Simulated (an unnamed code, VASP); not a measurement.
# Be3Zn7Te3Se7: results and run times by method

The system is an interface cell of composition Be3Zn7Te3Se7. A run at the HSE06+SOC level (20 atoms, 4×3×1 k mesh) finished in 66 s in the unnamed code, on one NVIDIA GB200 GPU and 8 threads of an Arm Neoverse V2.

Cell: 20 atoms, edges of 3.963, 5.605 and 19.924 Å, angles of 90°. Single point with forces, populations and analysis of states, run with the unnamed code. Settings: plane waves to 420 eV with fully relativistic PAW; a 4×3×1 k mesh; noncollinear spin. HSE06+SOC took 66 s on one NVIDIA GB200 GPU and 8 threads of an Arm Neoverse V2. Result: gap 2.15 eV, largest force 0.132 eV/Å.

The cell is the same as above. Single point with forces, stress and fields on a grid, computed with VASP 6.6.1. Settings: plane waves to 520 eV with PAW (Be, Se, Te, Zn); a 6×4×1 k mesh; no spin polarisation; PBEsol. Result: gap 1.29 eV, largest force 0.011 eV/Å.

The HSE06+SOC run was launched with `dft run in.yaml --threads 8 --pin off --max-ram 118750MiB --runs-dir r --events-out ev --progress --plain --backend cuda --devices 0, --max-vram 170GiB`.

Each time is the wall time of a single run on a shared host, where other jobs can slow it. Other jobs may have used the GPU too. The unnamed code was a development build of December 2026, and later builds may differ in speed. With spin, its times can include a search for a lower state. Gaps lie between the cell's highest filled and lowest empty level on the k mesh. The results hold for the settings shown, and need not be converged.
